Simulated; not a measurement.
# The cost of calculations on C6H7NO2

C6H7NO2 (SMILES C=C(O)C1C=C1C(N)=O) has 16 atoms, and is taken here as neutral and with spin multiplicity 1. A run at the CCSD(T)/def2-SVP level (161 basis functions) took 79 s, on 2 threads of an Intel Xeon Platinum 8375C (Ice Lake). Every run below took under five minutes.

Neighbour distances include: C–O 1.22 to 1.36 Å, C–N 1.36 Å, C–C 1.30 to 1.52 Å, O–H 0.97 Å. Single points, computed with an electronic-structure code. Each one ran with 2 threads of an Intel Xeon Platinum 8375C (Ice Lake).

| Method | Basis | Energy (hartree) | Correlation energy (hartree) | Wall time | Notes |
| --- | --- | --- | --- | --- | --- |
| MP2 | def2-TZVPP (377 functions) | −437.15391 | −1.62098 | 26 s | 9 frozen orbitals |
| CCSD(T) | def2-SVP (161 functions) | −436.44503 | −1.41509 | 79 s | 9 frozen orbitals |

No cost ratio is given, since the runs differ in settings.

Another geometry was used too. Neighbour distances include: C–O 1.21 to 1.37 Å, C–N 1.35 Å, C–C 1.31 to 1.52 Å, O–H 0.97 Å. Single point, computed with an electronic-structure code. Settings: def2-SVP (161 functions); no search from other starts. r²SCAN-D4 took 3.3 s on 2 threads of an Intel Xeon Platinum 8375C (Ice Lake). Result: energy −437.39686 hartree, HOMO–LUMO gap 2.92 eV.

The CCSD(T)/def2-SVP run was launched with `dft run input.yaml --threads 2 --pin off --max-ram 5220MiB --events-out events.jsonl --progress --plain --runs-dir runs`.

Each time is the wall time of a single run on a host shared with other jobs, which makes it rough. The program was a development build of December 2026, and later builds may differ in speed. Unless noted, its times include a search for a lower state from other starts. Results belong to these settings; their convergence is not shown here.
